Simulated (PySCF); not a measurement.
# C7H13NP: results and run times by method

C7H13NP (SMILES C=CC[PH+](C)CCC#N) has 22 atoms, and is taken here with a charge of +1 and with spin multiplicity 1. An NMR calculation at the PBE0/pcSseg-1 level (225 basis functions) needed 77 s in PySCF, on 1 thread of an Arm Neoverse N1. Every run below took under five minutes.

Neighbour distances include: C–P 1.80 to 1.82 Å, C–N 1.16 Å, C–C 1.33 to 1.53 Å, P–H 1.41 Å. NMR calculations, computed with PySCF 2.14.0 (with in-house routines). Settings: pcSseg-1 (225 functions); density fitting. Each run used 1 thread of an Arm Neoverse N1.

| Method | Mean C shielding (ppm) | Mean H shielding (ppm) | HOMO–LUMO gap (eV) | Wall time | Notes |
| --- | --- | --- | --- | --- | --- |
| PBE0 | 119.6 | 27.63 | 7.51 | 77 s | continuum solvent, tetrahydrofuran |
| ωB97X-D | 120.5 | 27.86 | 11.08 | 94 s |  |

No ratio is drawn from the two times, since the runs differ in settings.

Each time is the wall time of a single run on a shared host, where other jobs can slow it. Results belong to these settings; their convergence is not shown here.
